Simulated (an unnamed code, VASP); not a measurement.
What r²SCAN cost for Cd3ZnS4

The system is a crystal of composition Cd3ZnS4. A relaxation of cell and atoms at the r²SCAN+rVV10 level (8 atoms, 4×4×6 k mesh) took 85 min in VASP, with 1 MPI rank on an AMD EPYC (Zen 5).

Starting cell: 8 atoms, space group Cmmm, edges of 6.502, 6.502 and 3.751 Å, angles of 90°, 90° and 109.3°, 18.71 Å³ per atom. Relaxation of cell and atoms, run with VASP 6.6.1. Settings: plane waves to 550 eV with PAW (Cd, S, Zn); a 4×4×6 k mesh; no spin polarisation. r²SCAN+rVV10 took 85 min with 1 MPI rank on an AMD EPYC (Zen 5). Result: relaxed volume 19.15 Å³/atom, gap 0.19 eV.

The time of r²SCAN+rVV10 includes a first relaxation with PBE, which took 39 min.

Starting cell: 8 atoms, space group Cmmm, edges of 7.038, 7.038 and 4.097 Å, angles of 90°, 90° and 109.7°, 23.88 Å³ per atom. Relaxation of cell and atoms, computed with the unnamed code. Settings: plane waves to 420 eV with PAW; a 4×4×6 k mesh; no spin polarisation. PBEsol result: relaxed volume 18.71 Å³/atom, gap 0.05 eV.

Each step of the r²SCAN+rVV10 run was launched with:
    mpirun -np 1 vasp_std > vasp.out

Times are wall-clock times, each measured once on a host shared with other jobs, which makes it rough. The unnamed code was a development build of December 2026. Gaps are read on the k mesh, which can miss the band edges. The results hold for the settings shown, and need not be converged.
